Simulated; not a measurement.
ZrBr3 at 2 levels of theory: results, times and hardware

The system is a crystal of composition ZrBr3. A relaxation of cell and atoms at the r²SCAN level (4 atoms, 4×4×4 k mesh) took 54 s, on 1 thread of a virtual AMD Turin (Zen 5).

Starting cell: 4 atoms, space group Fm-3m, edges of 5.819 Å, angles of 60°, 34.83 Å³ per atom. Relaxations of cell and atoms, computed with an electronic-structure code. Settings: a 4×4×4 k mesh; no spin polarisation.

Method  Basis        Relaxed volume (Å³/atom)  Gap (eV)  Wall time  Hardware
PBE     PAW, 420 eV  22.88                     none      11 s       1 thread, Arm Neoverse V1
r²SCAN  PAW, 500 eV  22.80                     none      54 s       1 thread, virtual AMD Turin (Zen 5)

No cost ratio is given, since the runs differ in hardware and settings.

The r²SCAN run was launched with:
    dft run input.yaml --threads 1 --pin off --max-ram 3072MiB --backend cpu --events-out ev --progress --plain --runs-dir out

Each time is the wall time of a single run on a host shared with other jobs, which makes it rough. The program was a development build of December 2026, and later builds may differ in speed. The results hold for the settings shown, and need not be converged.
